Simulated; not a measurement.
# What HF and r²SCAN cost for CH2ClF3Ge

CH2ClF3Ge has 8 atoms, and is taken here as neutral and with spin multiplicity 1. A run at the r²SCAN-D4/def2-SVP level (116 basis functions) took 3.6 s, on 2 threads of an Intel Xeon Platinum 8375C (Ice Lake).

Neighbour distances include: Ge–Cl 2.74 Å, Ge–F 1.84 Å, C–Cl 1.77 Å, C–F 1.35 Å. Single points, computed with an electronic-structure code. Each run used 2 threads of an Intel Xeon Platinum 8375C (Ice Lake).

| Method | Basis | Energy (hartree) | HOMO–LUMO gap (eV) | Wall time | Notes |
| --- | --- | --- | --- | --- | --- |
| r²SCAN-D4 | def2-SVP (116 functions) | −2875.25291 | 5.07 | 3.6 s | no search from other starts |
| HF | STO-3G (49 functions) | −2838.97186 | – | 0.77 s |  |

No cost ratio is given, since the runs differ in settings.

The r²SCAN-D4/def2-SVP run was launched with `dft run input.yaml --threads 2 --pin off --max-ram 4350MiB --events-out events.jsonl --progress --plain --runs-dir runs`.

Times are wall-clock times, each measured once on a host shared with other jobs, which makes it rough. The program was a development build of December 2026, and later builds may differ in speed. Unless noted, its times include a search for a lower state from other starts. The results hold for the settings shown, and need not be converged.
